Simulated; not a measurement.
Timings for Si2H2: PBE, CCSD(T) and more

Si2H2 has 4 atoms, and is taken here with a charge of −1 and with spin multiplicity 2. A run at the CCSD(T)/def2-TZVPPD level (130 basis functions) needed 9.0 s, on 4 threads of an Intel Xeon Platinum 8259CL (Cascade Lake), building on an earlier run.

Neighbour distances: Si–Si 2.19 Å, Si–H 1.53 Å. Single points, computed with an electronic-structure code. Settings: unrestricted; no search from other starts. Each one ran with 4 threads of an Intel Xeon Platinum 8259CL (Cascade Lake).

Method        Basis                        Energy (hartree)  Correlation energy (hartree)  Wall time  Notes
PBE-D4        def2-TZVPD (104 functions)   −579.86042        –                             1.1 s      started from an earlier run; also forces
B97M-V        def2-TZVPD (104 functions)   −580.00461        –                             3.3 s      started from an earlier run
r²SCAN-D4     def2-TZVPD (104 functions)   −580.09693        –                             2.0 s      started from an earlier run
HF            6-31G (30 functions)         −578.86933        –                             0.25 s
B3LYP-D4      def2-TZVPD (104 functions)   −580.19943        –                             1.2 s      started from an earlier run
CAM-B3LYP-D4  def2-TZVPD (104 functions)   −580.15248        –                             2.9 s      started from an earlier run
HSE06-D4      def2-TZVPD (104 functions)   −579.89433        –                             1.2 s      started from an earlier run
B2PLYP        def2-TZVPD (104 functions)   −579.89970        –                             2.5 s      10 frozen orbitals; started from an earlier run
MP2           def2-TZVPD (104 functions)   −579.17708        −0.20874                      1.1 s      10 frozen orbitals; started from an earlier run
RPA@PBE       def2-TZVPD (104 functions)   −579.38130        −0.44872                      1.2 s      10 frozen orbitals; started from an earlier run
CCSD(T)       def2-TZVPPD (130 functions)  −579.24988        −0.28113                      9.0 s      10 frozen orbitals; started from an earlier run

No ratio to PBE-D4/def2-TZVPD is drawn for the higher levels, since the runs differ in settings. The highest filled level lies above zero in at least one run, where the extra charge is then held only by the finite basis. ⟨S²⟩ of the unrestricted determinant reaches 1.29, against 0.75 for a pure spin state. The T1 diagnostic reaches 0.081, so coupled cluster is less dependable here than usual.

The CCSD(T)/def2-TZVPPD run was launched with:
    dft run in.yaml --threads 4 --pin off --events-out ev --progress --plain --max-ram 3916MiB

Times are wall-clock times, each measured once on a host shared with other jobs, which makes it rough. The program was a development build of December 2026, and later builds may differ in speed. The results hold for the settings shown, and need not be converged.
